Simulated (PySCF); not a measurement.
# The cost of calculations on C3H6N2

C3H6N2 (SMILES [H]N=CC=CN) has 11 atoms, and is taken here as neutral and with spin multiplicity 1. An NMR calculation at the PBE0/def2-TZVP level (191 basis functions) needed 11 s in PySCF, on 1 thread of an Intel Xeon 6975P-C (Granite Rapids). Every run below took under a minute.

Neighbour distances: C–N 1.30 to 1.34 Å, C–C 1.37 to 1.44 Å, N–H 1.01 to 1.03 Å, C–H 1.09 to 1.11 Å. NMR calculations, computed with PySCF 2.14.0 (with in-house routines). Settings: density fitting. Hardware for each run: 1 thread of an Intel Xeon 6975P-C (Granite Rapids).

| Method | Basis | Mean C shielding (ppm) | Mean H shielding (ppm) | HOMO–LUMO gap (eV) | Wall time |
| --- | --- | --- | --- | --- | --- |
| BP86 | pcSseg-1 (115 functions) | 42.5 | 24.03 | 3.40 | 7.5 s |
| PBE0 | def2-TZVP (191 functions) | 46.6 | 24.11 | 5.29 | 11 s |

No ratio is drawn from the two times, since the runs differ in settings.

Each time is the wall time of a single run on a shared host, where other jobs can slow it. The results hold for the settings shown, and need not be converged.
